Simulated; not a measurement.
# LaAsO4 at 2 levels of theory: results, times and hardware

The system is a crystal of composition LaAsO4. A relaxation of cell and atoms at the r²SCAN+rVV10 level (12 atoms, 6×6×6 k mesh) needed 83 s, on 4 threads of an Arm Neoverse V2. Every run below took under five minutes.

Starting cell: 12 atoms, space group I4_1/a, edges of 6.931 Å, angles of 136.2°, 136.2° and 63.7°, 13.13 Å³ per atom. Relaxation of cell and atoms, computed with an electronic-structure code. Settings: plane waves to 500 eV with PAW; a 6×6×6 k mesh; no spin polarisation. r²SCAN+rVV10 took 83 s on 4 threads of an Arm Neoverse V2. Result: relaxed volume 13.20 Å³/atom, gap 4.97 eV.

Starting cell: 12 atoms, space group I4_1/a, edges of 6.969 Å, angles of 136.2°, 136.2° and 63.6°, 13.32 Å³ per atom. Relaxation of cell and atoms, computed with an electronic-structure code. Settings: plane waves to 420 eV with PAW; a 6×6×6 k mesh; no spin polarisation. PBE took 3.6 min on 1 thread of an Arm Neoverse N1. Result: relaxed volume 13.63 Å³/atom, gap 3.97 eV.

The r²SCAN+rVV10 run was launched with `dft run input.yaml --threads 4 --pin off --max-ram 4608MiB --backend cpu --events-out ev --progress --plain --runs-dir out`.

Each time is the wall time of a single run on a shared host, where other jobs can slow it. The program was a development build of December 2026, and later builds may differ in speed. Gaps are read on the k mesh, which can miss the band edges. Results belong to these settings; their convergence is not shown here.
